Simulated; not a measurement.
# BSiH5SO at 2 levels of theory: results, times and hardware

BSiH5SO has 9 atoms, and is taken here with a charge of −1 and with spin multiplicity 2. A run at the LC-ωPBE/cc-pVDZ level (89 basis functions) needed 13 s, on 2 threads of an Arm Neoverse V2. Every run below took under a minute.

Neighbour distances include: Si–S 2.14 Å, B–S 1.83 Å, B–O 1.35 Å, Si–H 1.48 to 1.49 Å. Single points with forces, computed with an electronic-structure code. Each run used 2 threads of an Arm Neoverse V2.

| Method | Basis | Energy (hartree) | Wall time | Notes |
| --- | --- | --- | --- | --- |
| revPBE | def2-SVP (89 functions) | −790.32804 | 7.0 s | unrestricted |
| LC-ωPBE | cc-pVDZ (89 functions) | −790.50992 | 13 s | restricted open-shell |

No cost ratio is given, since the runs differ in settings.

The LC-ωPBE/cc-pVDZ run was launched with `dft run in.yaml --threads 2 --pin off --events-out ev --progress --plain --max-ram 4352MiB`.

Each time is the wall time of a single run on a host shared with other jobs, which makes it rough. The program was a development build of December 2026, and later builds may differ in speed. Unless noted, its times include a search for a lower state from other starts. The results hold for the settings shown, and need not be converged.
